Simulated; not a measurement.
# How long does HSE06 take for In14SiO24?

The system is a supercell of composition In14SiO24 with a charge of −1 per cell. A run at the HSE06 level (39 atoms, 1×1×1 shifted k mesh) needed 95 s, on 8 threads of an Intel Xeon Platinum 8488C (Sapphire Rapids), building on an earlier run.

Cell: 39 atoms, edges of 8.910 Å, angles of 109.5°, 13.96 Å³ per atom. Single points with forces, run with an electronic-structure code. Settings: a 1×1×1 shifted k mesh; spin-polarised; total moment held. Hardware for each run: 8 threads of an Intel Xeon Platinum 8488C (Sapphire Rapids).

| Method | Basis | Gap (eV) | Largest force (eV/Å) | Net moment (μB) | Wall time | Notes |
| --- | --- | --- | --- | --- | --- | --- |
| LDA | PAW (an earlier set), 420 eV | 0.70 | 0.382 | 1.00 | 7.5 s |  |
| PBE | PAW (an earlier set), 550 eV | 0.87 | 0.022 | 1.00 | 11 s |  |
| r²SCAN | PAW (an earlier set), 500 eV | 1.46 | 0.339 | 1.00 | 13 s |  |
| HSE06 | PAW (an earlier set), 420 eV | 2.79 | 0.506 | 1.00 | 95 s | started from an earlier run; also populations, field gradients and analysis of states |

No ratio to PBE is drawn for r²SCAN or HSE06, since the runs differ in settings. The gap is 2.09 eV wider with HSE06 than with LDA.

The HSE06 run was launched with `dft run input.yaml --threads 8 --pin off --max-ram 18841MiB --backend cpu --events-out ev --progress --plain --runs-dir out`.

Each time is the wall time of a single run on a shared host, where other jobs can slow it. The program was a development build of December 2026, and later builds may differ in speed. With spin, its times can include a search for a lower state. Gaps lie between the cell's highest filled and lowest empty level on the k mesh. The 1×1×1 mesh is coarse, and a denser one would cost more. The results hold for the settings shown, and need not be converged.
